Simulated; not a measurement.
# Timings for C3H5FS: HF and B3LYP

C3H5FS has 10 atoms, and is taken here with a charge of +1 and with spin multiplicity 2. A run at the B3LYP/6-31G* level (89 basis functions) took 11 s, on 1 thread of an Intel Xeon Platinum 8488C (Sapphire Rapids). Every run below took under a minute.

Neighbour distances: C–S 1.62 Å, C–F 1.38 Å, C–C 1.48 to 1.50 Å, C–H 1.09 to 1.10 Å. Single points, run with an electronic-structure code. Settings: unrestricted. Hardware for each run: 1 thread of an Intel Xeon Platinum 8488C (Sapphire Rapids).

| Method | Basis | Energy (hartree) | Wall time |
| --- | --- | --- | --- |
| HF | 3-21G (59 functions) | −610.01019 | 1.9 s |
| B3LYP | 6-31G* (89 functions) | −615.00873 | 11 s |

No cost ratio is given, since the runs differ in settings.

The B3LYP/6-31G* run was launched with `dft run input.yaml --threads 1 --pin off --max-ram 2610MiB --events-out events.jsonl --progress --plain --runs-dir runs`.

Times are wall-clock times, each measured once on a shared host, where other jobs can slow it. The program was a development build of December 2026, and later builds may differ in speed. Unless noted, its times include a search for a lower state from other starts. Results belong to these settings; their convergence is not shown here.
